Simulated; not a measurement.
SiS2: results and run times by method

The system is a crystal of composition SiS2. A relaxation of cell and atoms at the r²SCAN+rVV10 level (6 atoms, 4×4×8 k mesh) finished in 32 s, on 2 threads of an AMD EPYC 9R45 (Zen 5). Every run below took under a minute.

Starting cell: 6 atoms, space group Pnnm, edges of 5.272, 5.699 and 3.315 Å, angles of 90°, 16.60 Å³ per atom. Relaxation of cell and atoms, run with an electronic-structure code. Settings: plane waves to 500 eV with PAW; a 4×4×8 k mesh; no spin polarisation. r²SCAN+rVV10 took 32 s on 2 threads of an AMD EPYC 9R45 (Zen 5). Result: relaxed volume 16.91 Å³/atom, gap 0.97 eV.

Starting cell: 6 atoms, space group Pnnm, edges of 6.133, 6.254 and 4.084 Å, angles of 90°, 26.11 Å³ per atom. Relaxation of cell and atoms, computed with an electronic-structure code. Settings: plane waves to 420 eV with PAW; a 4×4×6 k mesh; no spin polarisation. PBEsol took 11 s on 2 threads of an AMD EPYC 9R45 (Zen 5). Result: relaxed volume 16.60 Å³/atom, gap 0.57 eV.

The r²SCAN+rVV10 run was launched with:
    dft run input.yaml --threads 2 --pin off --max-ram 2211MiB --backend cpu --events-out ev --progress --plain --runs-dir out

Times are wall-clock times, each measured once on a host shared with other jobs, which makes it rough. The program was a development build of December 2026, and later builds may differ in speed. Gaps are read on the k mesh, which can miss the band edges. Results belong to these settings; their convergence is not shown here.
